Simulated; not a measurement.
How long does r²SCAN take for MoRe2?

The system is a crystal of composition MoRe2. A run at the r²SCAN level (12 atoms, 6×6×4 k mesh) finished in 28 s, on 1 thread of an Intel Xeon Platinum 8375C (Ice Lake).

Cell: 12 atoms, space group P6_3/mmc, edges of 5.133, 5.133 and 8.367 Å, angles of 90°, 90° and 120°, 15.91 Å³ per atom. Single points with forces and stress, computed with an electronic-structure code. Settings: a 6×6×4 k mesh; no spin polarisation. Each one ran with 1 thread of an Intel Xeon Platinum 8375C (Ice Lake).

Method  Basis        Gap (eV)  Pressure (GPa)  Largest force (eV/Å)  Wall time
PBE     PAW, 420 eV  none      0.1             0.046                 14 s
r²SCAN  PAW, 500 eV  none      −4.9            0.057                 28 s

No cost ratio is given, since the runs differ in settings.

The r²SCAN run was launched with:
    dft run input.yaml --threads 1 --pin off --max-ram 2560MiB --backend cpu --events-out ev --progress --plain --runs-dir out

Each time is the wall time of a single run on a shared host, where other jobs can slow it. The times of the program are those of a development build of December 2026. The results hold for the settings shown, and need not be converged.
